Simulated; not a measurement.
# How long does CCSD(T) take for GaAlSiH4F?

GaAlSiH4F has 8 atoms, and is taken here with a charge of +1 and with spin multiplicity 1. A run at the CCSD(T)/def2-SVP level (102 basis functions) finished in 6.6 s, on 2 threads of an Arm Neoverse V2. Every run below took under ten seconds.

Neighbour distances include: Ga–F 2.05 Å, Al–Si 2.44 Å, Al–F 1.80 Å, Si–H 1.49 Å. Single points, computed with an electronic-structure code. Each one ran with 2 threads of an Arm Neoverse V2.

| Method | Basis | Energy (hartree) | Correlation energy (hartree) | HOMO–LUMO gap (eV) | Wall time | Notes |
| --- | --- | --- | --- | --- | --- | --- |
| PBE0 | def2-TZVPD (216 functions) | −2558.32726 | – | 5.30 | 9.6 s | also forces |
| MP2 | def2-TZVPP (219 functions) | −2556.43151 | −0.63223 | – | 5.1 s | 20 frozen orbitals |
| CCSD(T) | def2-SVP (102 functions) | −2555.81368 | −0.57425 | – | 6.6 s | 20 frozen orbitals |

No ratio to PBE0/def2-TZVPD is drawn for MP2/def2-TZVPP or CCSD(T)/def2-SVP, since the runs differ in settings.

The CCSD(T)/def2-SVP run was launched with `dft run input.yaml --threads 2 --pin off --max-ram 4350MiB --events-out events.jsonl --progress --plain --runs-dir runs`.

Times are wall-clock times, each measured once on a shared host, where other jobs can slow it. The program was a development build of December 2026, and later builds may differ in speed. Unless noted, its times include a search for a lower state from other starts. The results hold for the settings shown, and need not be converged.
